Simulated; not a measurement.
# GaBSiH5 at 3 levels of theory: results, times and hardware

GaBSiH5 has 8 atoms, and is taken here as neutral and with spin multiplicity 2. A run at the CCSD(T)/def2-SVP level (89 basis functions) needed 12 s, on 2 threads of an Arm Neoverse V2. Every run below took under a minute.

Neighbour distances include: Ga–Si 2.59 Å, Ga–B 2.28 Å, B–Si 2.04 Å, Si–H 1.49 Å. Single points, run with an electronic-structure code. Settings: unrestricted. Each one ran with 2 threads of an Arm Neoverse V2.
- PBE0 (def2-TZVPD, 179 functions; also forces): 10 s; energy −2241.75971 hartree, dipole 1.19 D
- MP2 (def2-TZVPP, 191 functions; 15 frozen orbitals): 7.8 s; energy −2240.19444 hartree, correlation energy −0.45833 hartree
- CCSD(T) (def2-SVP, 89 functions; 15 frozen orbitals): 12 s; energy −2239.81006 hartree, correlation energy −0.45445 hartree

No ratio to PBE0/def2-TZVPD is drawn for MP2/def2-TZVPP or CCSD(T)/def2-SVP, since the runs differ in settings.

The CCSD(T)/def2-SVP run was launched with `dft run input.yaml --threads 2 --pin off --max-ram 4350MiB --events-out events.jsonl --progress --plain --runs-dir runs`.

Times are wall-clock times, each measured once on a shared host, where other jobs can slow it. The program was a development build of December 2026, and later builds may differ in speed. Unless noted, its times include a search for a lower state from other starts. Results belong to these settings; their convergence is not shown here.
